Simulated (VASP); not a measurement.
Ta4W: results and run times by method

The system is a slab of composition Ta4W. A run at the r²SCAN level (5 atoms, 8×8×1 k mesh) finished in 7.7 min in VASP, with 1 MPI rank on an Intel Xeon.

Cell: 5 atoms, edges of 4.674, 4.674 and 19.817 Å, angles of 90°, 90° and 120°. Single point with forces, stress and fields on a grid, run with VASP 6.6.1. Settings: plane waves to 440 eV with PAW (Ta_pv, W_sv); an 8×8×1 k mesh; no spin polarisation. r²SCAN took 7.7 min with 1 MPI rank on an Intel Xeon. Result: no gap, largest force 0.489 eV/Å.

The time of r²SCAN includes a first step with PBE, which took 2.5 min.

Another structure of this composition: 5 atoms, edges of 3.320, 3.320 and 22.639 Å, angles of 90°. Single point with forces and stress, computed with VASP 6.6.1. Settings: plane waves to 520 eV with PAW (Ta_pv, W_sv); a 12×12×1 k mesh; no spin polarisation. PBE took 4.5 min with 1 MPI rank on an AMD EPYC 9R45 (Zen 5). Result: no gap, largest force 1.152 eV/Å.

The forces show that the atoms are well away from equilibrium.

Each step of the r²SCAN run was launched with:
    mpirun -np 1 vasp_std > vasp.out

Times are wall-clock times, each measured once on a shared host, where other jobs can slow it. Results belong to these settings; their convergence is not shown here.
